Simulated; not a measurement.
# SiPH2F at 2 levels of theory: results, times and hardware

SiPH2F (SMILES F[Si]P) has 5 atoms, and is taken here as neutral and with spin multiplicity 3, which need not be its ground state. A run at the r²SCAN-D4/def2-SVP level (60 basis functions) took 6.0 s, on 1 thread of an AMD EPYC (Zen 3). Every run below took under ten seconds.

Neighbour distances: Si–P 2.26 Å, Si–F 1.66 Å, P–H 1.40 Å. Single points, computed with an electronic-structure code. Settings: unrestricted. Hardware for each run: 1 thread of an AMD EPYC (Zen 3).

| Method | Basis | Energy (hartree) | Wall time | Notes |
| --- | --- | --- | --- | --- |
| r²SCAN-D4 | def2-SVP (60 functions) | −731.47067 | 6.0 s | no search from other starts |
| HF | STO-3G (25 functions) | −721.63259 | 1.2 s |  |

No ratio is drawn from the two times, since the runs differ in settings.

The r²SCAN-D4/def2-SVP run was launched with `dft run input.yaml --threads 1 --pin off --max-ram 2610MiB --events-out events.jsonl --progress --plain --runs-dir runs`.

Each time is the wall time of a single run on a shared host, where other jobs can slow it. The times of the program are those of a development build of December 2026. Unless noted, its times include a search for a lower state from other starts. Results belong to these settings; their convergence is not shown here.
